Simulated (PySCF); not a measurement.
# Tl2H6 at 4 levels of theory: results, times and hardware

Tl2H6 has 8 atoms, and is taken here as neutral and with spin multiplicity 1. A run at the ωB97X level (82 basis functions) finished in 6.2 s in PySCF, on 2 threads of an Arm Neoverse V1, building on an earlier run. Every run below took under ten seconds.

Neighbour distances: Tl–Tl 3.16 Å, Tl–H 1.71 to 2.04 Å. Single points with forces, computed with PySCF 2.14.0. Settings: Tl def2-SVP with ECP60, H def2-SVP (82 functions); density fitting; started from an earlier run. Each run used 2 threads of an Arm Neoverse V1.

| Method | Energy (hartree) | HOMO–LUMO gap (eV) | Wall time |
| --- | --- | --- | --- |
| BLYP | −348.41485 | 4.71 | 5.1 s |
| revPBE | −348.64857 | 4.78 | 5.3 s |
| HF | −346.34487 | 11.58 | 2.2 s |
| ωB97X | −348.56148 | 10.41 | 6.2 s |

No ratio to BLYP is drawn for ωB97X, because of a start from an earlier run.

The ωB97X run was launched with `OMP_NUM_THREADS=2 python run.py`.

Each time is the wall time of a single run on a host shared with other jobs, which makes it rough. The results hold for the settings shown, and need not be converged.
